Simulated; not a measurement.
# What PBE and CCSD(T) cost for CH6NOSb

CH6NOSb (SMILES NC[O][SbH2]) has 10 atoms, and is taken here as neutral and with spin multiplicity 1. A run at the CCSD(T)/def2-TZVPP level (227 basis functions) finished in 3.0 min, on 4 threads of an Arm Neoverse V1. Every run below took under five minutes.

Neighbour distances include: Sb–O 2.00 Å, C–O 1.39 Å, C–N 1.45 Å, Sb–H 1.72 Å. Single points, run with an electronic-structure code. Settings: core potential. Hardware for each run: 4 threads of an Arm Neoverse V1.

| Method | Basis | Energy (hartree) | Correlation energy (hartree) | HOMO–LUMO gap (eV) | Dipole (D) | Wall time | Notes |
| --- | --- | --- | --- | --- | --- | --- | --- |
| PBE-D4 | def2-TZVPP (227 functions) | −411.80299 | – | 4.10 | 2.67 | 2.4 s | also forces |
| r²SCAN-D4 | def2-TZVPP (227 functions) | −412.00461 | – | 4.62 | 2.67 | 4.9 s | also forces |
| B3LYP-D4 | def2-TZVPP (227 functions) | −412.10243 | – | 5.68 | 2.69 | 4.2 s | also forces |
| PBE0-D4 | def2-TZVPP (227 functions) | −411.81961 | – | 6.09 | – | 2.8 s |  |
| ωB97X-V | def2-TZVPP (227 functions) | −411.92853 | – | 10.25 | – | 7.5 s |  |
| B2PLYP | def2-TZVPP (227 functions) | −411.66049 | – | – | – | 5.5 s | 7 frozen orbitals |
| MP2 | def2-QZVPP (433 functions) | −411.26533 | −1.27006 | – | – | 20 s | 7 frozen orbitals |
| CCSD(T) | def2-TZVPP (227 functions) | −411.02316 | −1.03902 | – | – | 3.0 min | 7 frozen orbitals |

With matching settings and hardware, r²SCAN-D4/def2-TZVPP took about 2.1 times as long as PBE-D4/def2-TZVPP, and B3LYP-D4/def2-TZVPP about 1.8 times. No ratio to PBE-D4/def2-TZVPP is drawn for the other higher levels, since the runs differ in settings.

Neighbour distances include: Sb–O 2.00 Å, C–O 1.39 Å, C–N 1.45 Å, Sb–H 1.72 Å. Single point, run with an electronic-structure code. Settings: def2-QZVPD (478 functions); core potential. RPA@PBE0 (7 frozen orbitals) took 17 s on 4 threads of an AMD EPYC 9R45 (Zen 5). Result: energy −411.68576 hartree, correlation energy −1.72283 hartree.

The CCSD(T)/def2-TZVPP run was launched with `dft run in.yaml --threads 4 --pin off --events-out ev --progress --plain --max-ram 10444MiB`.

Times are wall-clock times, each measured once on a shared host, where other jobs can slow it. The program was a development build of December 2026, and later builds may differ in speed. Unless noted, its times include a search for a lower state from other starts. The results hold for the settings shown, and need not be converged.
